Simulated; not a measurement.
How long does CCSD(T) take for CH6MgSi?

CH6MgSi has 9 atoms, and is taken here as neutral and with spin multiplicity 1. A run at the CCSD(T)/def2-TZVPP level (189 basis functions) finished in 56 s, on 2 threads of an Arm Neoverse V1. Every run below took under a minute.

Neighbour distances include: Si–C 1.85 Å, Mg–C 2.09 Å, Si–H 1.49 Å, Mg–H 1.70 Å. Single points, computed with an electronic-structure code. Settings: def2-TZVPP (189 functions). Each run used 2 threads of an Arm Neoverse V1.

Method     Energy (hartree)  Correlation energy (hartree)  HOMO–LUMO gap (eV)  Wall time  Notes
PBE-D4     −530.94359        –                             –                   2.1 s
r²SCAN-D4  −531.20120        –                             –                   4.4 s
B3LYP-D4   −531.34541        –                             –                   2.4 s
PBE0-D4    −531.00310        –                             6.42                2.8 s
ωB97M-V    −531.21168        –                             –                   9.5 s
CCSD(T)    −530.48427        −0.58198                      –                   56 s       7 frozen orbitals

On like hardware and at like settings, r²SCAN-D4 took about 2.1 times as long as PBE-D4, ωB97M-V about 4.5 times and CCSD(T) about 26 times.

The CCSD(T) run was launched with:
    dft run in.yaml --threads 2 --pin off --events-out ev --progress --plain --max-ram 4352MiB

Times are wall-clock times, each measured once on a host shared with other jobs, which makes it rough. The program was a development build of December 2026, and later builds may differ in speed. Unless noted, its times include a search for a lower state from other starts. The results hold for the settings shown, and need not be converged.
